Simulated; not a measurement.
# BSnH4OF: results and run times by method

BSnH4OF (SMILES O[BH][SnH2][F]) has 8 atoms, and is taken here as neutral and with spin multiplicity 1. A run at the CCSD(T)/def2-TZVPP level (199 basis functions) needed 2.1 min, on 2 threads of an AMD EPYC 7B13 (Zen 3). Every run below took under five minutes.

Neighbour distances include: Sn–F 1.98 Å, B–Sn 2.27 Å, B–O 1.33 Å, Sn–H 1.71 Å. Single points, run with an electronic-structure code. Settings: core potential. Each run used 2 threads of an AMD EPYC 7B13 (Zen 3).

| Method | Basis | Energy (hartree) | Correlation energy (hartree) | HOMO–LUMO gap (eV) | Dipole (D) | Wall time | Notes |
| --- | --- | --- | --- | --- | --- | --- | --- |
| LDA | def2-TZVPP (199 functions) | −414.94779 | – | 4.24 | – | 1.1 s |  |
| revPBE-D4 | def2-TZVPP (199 functions) | −416.75759 | – | 4.39 | – | 1.9 s |  |
| B97M-V | def2-TZVPP (199 functions) | −416.72117 | – | 4.87 | – | 7.0 s |  |
| r²SCAN-D4 | def2-TZVPP (199 functions) | −416.75222 | – | 4.87 | 2.13 | 4.2 s | also forces |
| HSE06-D4 | def2-TZVPP (199 functions) | −416.54861 | – | 5.69 | – | 3.0 s |  |
| PBE0-D4 | def2-TZVPP (199 functions) | −416.56018 | – | 6.47 | – | 3.0 s |  |
| r²SCAN0-D4 | def2-TZVPP (199 functions) | −416.69601 | – | 6.78 | – | 4.2 s |  |
| B2PLYP | def2-TZVPP (199 functions) | −416.42810 | – | – | – | 5.5 s | 7 frozen orbitals |
| MP2 | def2-QZVPP (373 functions) | −416.00852 | −1.18914 | – | – | 17 s | 7 frozen orbitals |
| RPA@PBE | def2-TZVPP (199 functions) | −416.16020 | −1.41460 | – | – | 5.5 s | 7 frozen orbitals |
| CCSD(T) | def2-TZVPP (199 functions) | −415.77724 | −0.96998 | – | – | 2.1 min | 7 frozen orbitals |

With matching settings and hardware, B2PLYP/def2-TZVPP took about 4.8 times as long as LDA/def2-TZVPP, RPA@PBE/def2-TZVPP about 4.8 times and CCSD(T)/def2-TZVPP about 110 times. No ratio to LDA/def2-TZVPP is drawn for r²SCAN-D4/def2-TZVPP or MP2/def2-QZVPP, since the runs differ in settings.

The CCSD(T)/def2-TZVPP run was launched with `dft run in.yaml --threads 2 --pin off --events-out ev --progress --plain --max-ram 4352MiB`.

Each time is the wall time of a single run on a host shared with other jobs, which makes it rough. The times of the program are those of a development build of December 2026. Unless noted, its times include a search for a lower state from other starts. The results hold for the settings shown, and need not be converged.
